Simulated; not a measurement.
# What PBE and CCSDT(Q) cost for YN

YN has 2 atoms, and is taken here as neutral and with spin multiplicity 1. A run at the CCSDT(Q)/def2-TZVPP level (87 basis functions) took 3.5 min, on 1 thread of an AMD EPYC. Every run below took under five minutes.

Neighbour distances: Y–N 1.77 Å. Single points, computed with an electronic-structure code. Settings: def2-TZVPP (87 functions); core potential. Each run used 1 thread of an AMD EPYC.

| Method | Energy (hartree) | Correlation energy (hartree) | Wall time | Notes |
| --- | --- | --- | --- | --- |
| PBE | −92.93100 | – | 54 s | unrestricted |
| r²SCAN | −92.96467 | – | 72 s | unrestricted |
| HF | −92.25439 | – | 12 s | unrestricted |
| B3LYP | −92.98812 | – | 28 s | unrestricted |
| PBE0 | −92.89914 | – | 27 s | unrestricted |
| ωB97M-V | −92.87598 | – | 59 s | unrestricted |
| B2PLYP | −92.78632 | – | 67 s | 5 frozen orbitals; unrestricted |
| RPA@PBE | −92.61891 | −0.44213 | 63 s | 5 frozen orbitals; unrestricted |
| CCSD(T) | −92.50611 | −0.30587 | 26 s | 5 frozen orbitals |
| CCSDT(Q) | −92.50779 | −0.30755 | 3.5 min | 5 frozen orbitals |

With matching settings and hardware, CCSDT(Q) took about 8.1 times as long as CCSD(T). ⟨S²⟩ of the unrestricted determinant reaches 1.06, against 0.00 for a pure spin state. CCSDT(Q) lies 1.68 millihartree below CCSD(T).

The CCSDT(Q) run was launched with `dft run in.yaml --threads 1 --pin off --events-out ev --progress --plain --max-ram 2393MiB`.

Times are wall-clock times, each measured once on a shared host, where other jobs can slow it. The program was a development build of December 2026, and later builds may differ in speed. Unless noted, its times include a search for a lower state from other starts. Results belong to these settings; their convergence is not shown here.
